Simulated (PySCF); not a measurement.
# Timings for SmNH3Cl3: TPSS and ωB97X

SmNH3Cl3 has 8 atoms, and is taken here as neutral and with spin multiplicity 1. A run at the ωB97X level (116 basis functions) took 38 s in PySCF, on 2 threads of an Intel Xeon at 2.5 GHz (Skylake/Cascade Lake), building on an earlier run.

Neighbour distances: Sm–Cl 2.54 Å, Sm–N 2.52 Å, N–H 1.02 Å. Single points with forces, run with PySCF 2.14.0. Settings: Sm lcecp-1-SVP with ECP51, Cl def2-SVP, N def2-SVP, H def2-SVP (116 functions); density fitting; 5 f electrons in the core, outside the multiplicity; started from an earlier run. Each one ran with 2 threads of an Intel Xeon at 2.5 GHz (Skylake/Cascade Lake).

| Method | Energy (hartree) | HOMO–LUMO gap (eV) | Dipole (D) | Wall time |
| --- | --- | --- | --- | --- |
| TPSS | −1471.79347 | 5.54 | 5.12 | 38 s |
| ωB97X | −1471.70879 | 11.32 | 5.15 | 38 s |

No ratio is drawn from the two times, because of a start from an earlier run.

The ωB97X run was launched with `OMP_NUM_THREADS=2 python run.py`.

Times are wall-clock times, each measured once on a shared host, where other jobs can slow it. The results hold for the settings shown, and need not be converged.
